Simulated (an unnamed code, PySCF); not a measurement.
What B3LYP cost for C5H12O

C5H12O (SMILES CCCC(C)O) has 18 atoms, and is taken here as neutral and with spin multiplicity 3, which need not be its ground state. A run at the B3LYP/6-31G* level (114 basis functions) took 42 s in the unnamed code, on 1 thread of an Intel Xeon Platinum 8259CL (Cascade Lake).

Neighbour distances: C–O 1.42 Å, C–C 1.51 to 1.52 Å, O–H 0.96 Å, C–H 1.09 to 1.10 Å. Single points, run with the unnamed code. Settings: unrestricted. Hardware for each run: 1 thread of an Intel Xeon Platinum 8259CL (Cascade Lake).

Method  Basis                   Energy (hartree)  Wall time
HF      3-21G (78 functions)    −269.40648        4.5 s
B3LYP   6-31G* (114 functions)  −272.70010        42 s

No ratio is drawn from the two times, since the runs differ in settings.

Another geometry was used too. Neighbour distances: C–O 1.42 Å, C–C 1.52 to 1.53 Å, O–H 0.96 Å, C–H 1.09 to 1.10 Å. Single point, computed with PySCF 2.14.0. Settings: 6-31G* (108 functions); unrestricted. SVWN5 result: energy −270.26783 hartree, dipole 2.73 D.

The B3LYP/6-31G* run was launched with:
    dft run molecule.yaml --threads 1 --pin off --max-ram 3480MiB --events-out events.jsonl --progress --plain --runs-dir runs

Each time is the wall time of a single run on a host shared with other jobs, which makes it rough. The unnamed code was a development build of December 2026, and later builds may differ in speed. Unless noted, its times include a search for a lower state from other starts. Results belong to these settings; their convergence is not shown here.
